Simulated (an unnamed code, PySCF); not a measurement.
# How long does PBE0 take for C4H5NO?

C4H5NO (SMILES CC1(C#N)CO1) has 11 atoms, and is taken here as neutral and with spin multiplicity 1. An NMR calculation at the PBE0/6-31++G** level (138 basis functions) finished in 18 s in PySCF, on 1 thread of an Intel Xeon Platinum 8259CL (Cascade Lake).

Neighbour distances: C–O 1.40 Å, C–N 1.14 Å, C–C 1.44 to 1.51 Å, C–H 1.08 to 1.09 Å. NMR calculations, computed with PySCF 2.14.0 (with in-house routines). Settings: density fitting. Each run used 1 thread of an Intel Xeon Platinum 8259CL (Cascade Lake).

| Method | Basis | Mean C shielding (ppm) | Mean H shielding (ppm) | HOMO–LUMO gap (eV) | Wall time | Notes |
| --- | --- | --- | --- | --- | --- | --- |
| BLYP | pcSseg-1 (127 functions) | 117.3 | 29.73 | 6.11 | 33 s | also field gradients |
| PBE0 | 6-31++G** (138 functions) | 141.5 | 29.79 | 8.64 | 18 s |  |

No cost ratio is given, since the runs differ in settings.

Another geometry was used too. Neighbour distances: C–O 1.39 to 1.40 Å, C–N 1.14 Å, C–C 1.44 to 1.51 Å, C–H 1.08 to 1.09 Å. Single point, run with the unnamed code. Settings: def2-SVP (109 functions); no search from other starts. r²SCAN-D4 result: energy −284.96642 hartree.

The r²SCAN-D4/def2-SVP run was launched with `dft run input.yaml --threads 2 --pin off --max-ram 4350MiB --events-out events.jsonl --progress --plain --runs-dir runs`.

Each time is the wall time of a single run on a host shared with other jobs, which makes it rough. The unnamed code was a development build of December 2026. The results hold for the settings shown, and need not be converged.
